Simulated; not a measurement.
# C3H9Cl2Ta at 3 levels of theory: results, times and hardware

C3H9Cl2Ta has 15 atoms, and is taken here with a charge of +1 and with spin multiplicity 2. A run at the CCSD(T)/def2-SVP level (155 basis functions) needed 5.4 min, on 4 threads of an Arm Neoverse V1, building on an earlier run. Every run below took under ten minutes.

Neighbour distances: Ta–Cl 2.34 Å, Ta–C 2.14 Å, C–H 1.10 to 1.11 Å. Single points, computed with an electronic-structure code. Settings: unrestricted; no search from other starts; core potential. Hardware for each run: 4 threads of an Arm Neoverse V1.
- PBE-D4 (def2-TZVP, 261 functions; started from an earlier run): 13 s; energy −1096.50059 hartree
- PBE0-D4 (def2-TZVP, 261 functions): 43 s; energy −1096.53349 hartree
- CCSD(T) (def2-SVP, 155 functions; 13 frozen orbitals; started from an earlier run): 5.4 min; energy −1094.68975 hartree, correlation energy −1.09106 hartree

No ratio to PBE-D4/def2-TZVP is drawn for PBE0-D4/def2-TZVP or CCSD(T)/def2-SVP, since the runs differ in settings.

The CCSD(T)/def2-SVP run was launched with `dft run in.yaml --threads 4 --pin off --events-out ev --progress --plain --max-ram 4787MiB`.

Each time is the wall time of a single run on a shared host, where other jobs can slow it. The program was a development build of December 2026, and later builds may differ in speed. Results belong to these settings; their convergence is not shown here.
